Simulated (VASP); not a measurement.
# Timings for Sc2Si2Se: PBE, r²SCAN and more

The system is a crystal of composition Sc2Si2Se. A run at the r²SCAN level (5 atoms, 12×12×12 k mesh) needed 80 min in VASP, with 1 MPI rank on an AMD EPYC (Zen 5).

Cell: 5 atoms, space group R-3m, edges of 7.381 Å, angles of 30.9°, 18.79 Å³ per atom. Single points with forces and stress, run with VASP 6.6.1. Settings: a 12×12×12 k mesh; no spin polarisation.

| Method | Basis | Gap (eV) | Pressure (GPa) | Largest force (eV/Å) | Wall time | Hardware | Notes |
| --- | --- | --- | --- | --- | --- | --- | --- |
| LDA | PAW (Sc_sv, Se, Si), 500 eV | none | −5.5 | 0.000 | 26 min | 1 MPI rank, Intel Xeon |  |
| PBE | PAW (Sc_sv, Se, Si), 520 eV | none | 0.1 | 0.009 | 21 min | 1 MPI rank, AMD EPYC (Zen 5) |  |
| r²SCAN | PAW (Sc_sv, Se, Si), 520 eV | none | −0.7 | 0.050 | 80 min | 1 MPI rank, AMD EPYC (Zen 5) | also fields on a grid |

No ratio to PBE is drawn for r²SCAN, since the runs differ in settings. The time of r²SCAN includes a first step with PBE, which took 16 min.

Each step of the r²SCAN run was launched with `mpirun -np 1 vasp_std > vasp.out`.

Times are wall-clock times, each measured once on a shared host, where other jobs can slow it. Results belong to these settings; their convergence is not shown here.
